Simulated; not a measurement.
# The cost of calculations on SrBr2

The system is a crystal of composition SrBr2. A run at the G₀W₀@PBE level (3 atoms, 4×4×4 k mesh) finished in 15 min, on 2 threads of an Arm Neoverse V1.

Cell: 3 atoms, space group Fm-3m, edges of 5.196 Å, angles of 60°, 33.08 Å³ per atom. Single points, run with an electronic-structure code. Settings: a 4×4×4 k mesh; no spin polarisation.

| Method | Basis | Gap (eV) | Pressure (GPa) | Wall time | Hardware | Notes |
| --- | --- | --- | --- | --- | --- | --- |
| PBE | PAW, 420 eV | 4.26 | 1.3 | 1.1 s | 4 threads, Arm Neoverse N1 | also forces, stress and fields on a grid |
| r²SCAN | PAW, 500 eV | 4.91 | 0.7 | 2.4 s | 4 threads, Arm Neoverse N1 | also forces and stress |
| HF | PAW, 420 eV | 11.81 | 4.3 | 2.0 min | 2 threads, Arm Neoverse N1 | also forces, stress, bands on a path and fields on a grid |
| HSE06 | PAW, 420 eV | 5.39 | 0.8 | 18 s | 4 threads, Arm Neoverse N1 | also forces, stress and fields on a grid |
| PBE0 | PAW, 420 eV | 6.09 | 0.8 | 89 s | 2 threads, Arm Neoverse N1 | also forces, stress, bands on a path and fields on a grid |
| G₀W₀@HSE06 | PAW, 420 eV | 6.74 | – | 7.4 min | 2 threads, Arm Neoverse V1 | 373 empty bands; screening to 140 eV; contour deformation |
| G₀W₀@LDA | PAW, 420 eV | 6.06 | – | 3.1 min | 2 threads, Arm Neoverse V1 | 373 empty bands; screening to 140 eV; contour deformation |
| G₀W₀@PBE | PAW, 420 eV | 6.30 | – | 15 min | 2 threads, Arm Neoverse V1 | 685 empty bands; screening to 210 eV; contour deformation |

On like hardware and at like settings, HSE06 took about 16 times as long as PBE. No ratio to PBE is drawn for the other higher levels, since the runs differ in hardware or settings. From PBE to HSE06 the gap goes from 4.26 to 5.39 eV. The 6.74 eV of G₀W₀@HSE06 is a quasiparticle gap; its starting point has 5.39 eV.

Starting cell: 3 atoms, space group R-3m, edges of 7.297 Å, angles of 36°, 40.09 Å³ per atom. Relaxations of cell and atoms, run with an electronic-structure code. Settings: a 6×6×6 k mesh; no spin polarisation.

| Method | Basis | Relaxed volume (Å³/atom) | Gap (eV) | Wall time | Hardware |
| --- | --- | --- | --- | --- | --- |
| PBE | PAW, 420 eV | 41.96 | 4.54 | 22 s | 1 thread, Arm Neoverse V1 |
| r²SCAN | PAW, 500 eV | 37.59 | 5.00 | 45 s | 1 thread, virtual AMD Turin (Zen 5) |

No cost ratio is given, since the runs differ in hardware and settings.

The G₀W₀@PBE run was launched with `dft run input.yaml --threads 2 --pin off --max-ram 3686MiB --backend cpu --events-out ev --progress --plain --runs-dir out`.

Times are wall-clock times, each measured once on a shared host, where other jobs can slow it. The times of the program are those of a development build of December 2026. Gaps are read on the k mesh, which can miss the band edges. The results hold for the settings shown, and need not be converged.
